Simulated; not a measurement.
# Timings for AlBSnSiH2: HF and r²SCAN

AlBSnSiH2 has 6 atoms, and is taken here as neutral and with spin multiplicity 1. A run at the r²SCAN-D4/def2-SVP level (86 basis functions) finished in 1.6 s, on 1 thread of an Intel Xeon 6975P-C (Granite Rapids). Every run below took under ten seconds.

Neighbour distances include: Al–Sn 2.88 Å, B–Sn 2.13 Å, B–Si 1.86 Å, Al–B 2.05 Å. Single points, run with an electronic-structure code. Hardware for each run: 1 thread of an Intel Xeon 6975P-C (Granite Rapids).

| Method | Basis | Energy (hartree) | HOMO–LUMO gap (eV) | Wall time | Notes |
| --- | --- | --- | --- | --- | --- |
| r²SCAN-D4 | def2-SVP (86 functions) | −771.99584 | 1.34 | 1.6 s | no search from other starts; core potential |
| HF | STO-3G (52 functions) | −6513.24614 | – | 1.0 s |  |

No cost ratio is given, since the runs differ in settings.

The r²SCAN-D4/def2-SVP run was launched with `dft run input.yaml --threads 1 --pin off --max-ram 2610MiB --events-out events.jsonl --progress --plain --runs-dir runs`.

Times are wall-clock times, each measured once on a shared host, where other jobs can slow it. The times of the program are those of a development build of December 2026. Unless noted, its times include a search for a lower state from other starts. The results hold for the settings shown, and need not be converged.
